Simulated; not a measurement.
# How long does PBE0 take for C3H6F2Si?

C3H6F2Si (SMILES F[Si]1(F)CCC1) has 12 atoms, and is taken here as neutral and with spin multiplicity 3, which need not be its ground state. A run at the PBE0/def2-SVPD level (178 basis functions) needed 29 s, on 2 threads of an Intel Xeon. Every run below took under a minute.

Neighbour distances: Si–F 1.63 Å, Si–C 1.87 Å, C–C 1.57 Å, C–H 1.11 Å. Single point, computed with an electronic-structure code. Settings: def2-SVPD (178 functions); unrestricted. PBE0 took 29 s on 2 threads of an Intel Xeon. Result: energy −606.19422 hartree.

Another geometry was used too. Neighbour distances: Si–F 1.60 Å, Si–C 1.89 Å, C–C 1.55 Å, C–H 1.09 Å. Single point, computed with an electronic-structure code. Settings: def2-SVP (118 functions); unrestricted; no search from other starts. r²SCAN-D4 took 5.7 s on 2 threads of an Intel Xeon. Result: energy −606.45225 hartree.

The PBE0/def2-SVPD run was launched with `dft run input.yaml --threads 2 --pin off --max-ram 4350MiB --events-out events.jsonl --progress --plain --runs-dir runs`.

Times are wall-clock times, each measured once on a host shared with other jobs, which makes it rough. The times of the program are those of a development build of December 2026. Unless noted, its times include a search for a lower state from other starts. Results belong to these settings; their convergence is not shown here.
